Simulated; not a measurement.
What PBE and r²SCAN cost for Ru7Al8

The system is a supercell of composition Ru7Al8. A run at the r²SCAN level (15 atoms, 3×3×3 k mesh) needed 16 s, on 4 threads of an AMD EPYC 7R43 (Zen 3).

Cell: 15 atoms, edges of 6.007 Å, angles of 90°, 14.45 Å³ per atom. Single points with forces, computed with an electronic-structure code. Settings: no spin polarisation. Each run used 4 threads of an AMD EPYC 7R43 (Zen 3).

Method  Basis                         k mesh  Gap (eV)  Largest force (eV/Å)  Wall time
PBE     PAW (an earlier set), 420 eV  6×6×6   none      0.242                 39 s
r²SCAN  PAW (an earlier set), 500 eV  3×3×3   none      0.140                 16 s

No cost ratio is given, since the runs differ in settings.

The r²SCAN run was launched with:
    dft run input.yaml --threads 4 --pin off --max-ram 9420MiB --backend cpu --events-out ev --progress --plain --runs-dir out

Times are wall-clock times, each measured once on a host shared with other jobs, which makes it rough. The times of the program are those of a development build of December 2026. The results hold for the settings shown, and need not be converged.
